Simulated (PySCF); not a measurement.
# The cost of calculations on C3H7FSSi

C3H7FSSi (SMILES C=C([SiH2]F)SC) has 13 atoms, and is taken here as neutral and with spin multiplicity 1. An NMR calculation at the B3LYP/pcSseg-1 level (151 basis functions) took 17 s in PySCF, on 1 thread of an Arm Neoverse V1. Every run below took under a minute.

Neighbour distances include: Si–F 1.63 Å, C–S 1.75 to 1.80 Å, Si–C 1.87 Å, C–C 1.34 Å. NMR calculations, run with PySCF 2.14.0 (with in-house routines). Settings: pcSseg-1 (151 functions); density fitting. Each one ran with 1 thread of an Arm Neoverse V1.
- BLYP: 21 s; mean C shielding 80.6 ppm, mean H shielding 27.34 ppm, HOMO–LUMO gap 4.12 eV
- PBE: 22 s; mean C shielding 86.3 ppm, mean H shielding 27.10 ppm, HOMO–LUMO gap 4.12 eV
- B3LYP: 17 s; mean C shielding 82.7 ppm, mean H shielding 27.38 ppm, HOMO–LUMO gap 5.71 eV
- PBE0: 15 s; mean C shielding 88.5 ppm, mean H shielding 27.20 ppm, HOMO–LUMO gap 6.10 eV
- mPW1PW91: 15 s; mean C shielding 87.5 ppm, mean H shielding 27.27 ppm, HOMO–LUMO gap 6.12 eV

On like hardware and at like settings, PBE0 took about 0.68 times as long as PBE. A ratio under one can come from fewer iterations or a quieter host.

Times are wall-clock times, each measured once on a shared host, where other jobs can slow it. The results hold for the settings shown, and need not be converged.
